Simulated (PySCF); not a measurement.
# The cost of calculations on C15H16O3

C15H16O3 (SMILES CCc1cc(O)cc(Oc2cc(C)cc(O)c2)c1) has 34 atoms, and is taken here as neutral and with spin multiplicity 1. An NMR calculation at the B3LYP/pcSseg-1 level (386 basis functions) needed 4.1 min in PySCF, on 1 thread of an Intel Xeon Platinum 8375C (Ice Lake). Every run below took under ten minutes.

Neighbour distances: C–O 1.36 to 1.37 Å, C–C 1.39 to 1.53 Å, O–H 0.96 Å, C–H 1.08 to 1.09 Å. NMR calculations, run with PySCF 2.14.0 (with in-house routines). Settings: pcSseg-1 (386 functions); density fitting. Hardware for each run: 1 thread of an Intel Xeon Platinum 8375C (Ice Lake).

| Method | Mean C shielding (ppm) | Mean H shielding (ppm) | HOMO–LUMO gap (eV) | Wall time | Notes |
| --- | --- | --- | --- | --- | --- |
| PBE | 70.3 | 27.74 | 4.00 | 5.6 min |  |
| B3LYP | 66.8 | 27.90 | 5.51 | 4.1 min |  |
| PBE0 | 72.8 | 27.73 | 5.90 | 4.4 min | also fields on a grid |

No ratio to PBE is drawn for B3LYP or PBE0, because of different settings or possibly different loads on the hosts.

Each time is the wall time of a single run on a shared host, where other jobs can slow it. Results belong to these settings; their convergence is not shown here.
